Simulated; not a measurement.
What PBE and CCSD(T) cost for AlBH4S

AlBH4S has 7 atoms, and is taken here as neutral and with spin multiplicity 1. A run at the CCSD(T)/def2-TZVPP level (171 basis functions) needed 21 s, on 2 threads of an Arm Neoverse V1. Every run below took under a minute.

Neighbour distances include: B–S 1.82 Å, Al–B 1.95 Å, S–H 1.35 to 1.38 Å, Al–H 1.59 Å. Single points, run with an electronic-structure code. Settings: def2-TZVPP (171 functions). Each one ran with 2 threads of an Arm Neoverse V1.

Method     Energy (hartree)  Correlation energy (hartree)  HOMO–LUMO gap (eV)  Wall time  Notes
PBE-D4     −667.44154        –                             –                   2.0 s
r²SCAN-D4  −667.71336        –                             –                   3.9 s
B3LYP-D4   −667.84340        –                             –                   2.5 s
PBE0-D4    −667.49778        –                             2.91                2.6 s
ωB97M-V    −667.71428        –                             –                   8.5 s
CCSD(T)    −666.79715        −0.45088                      –                   21 s       11 frozen orbitals

On like hardware and at like settings, r²SCAN-D4 took about 1.9 times as long as PBE-D4, ωB97M-V about 4.2 times and CCSD(T) about 10 times.

The CCSD(T) run was launched with:
    dft run in.yaml --threads 2 --pin off --events-out ev --progress --plain --max-ram 4352MiB

Each time is the wall time of a single run on a host shared with other jobs, which makes it rough. The program was a development build of December 2026, and later builds may differ in speed. Unless noted, its times include a search for a lower state from other starts. Results belong to these settings; their convergence is not shown here.
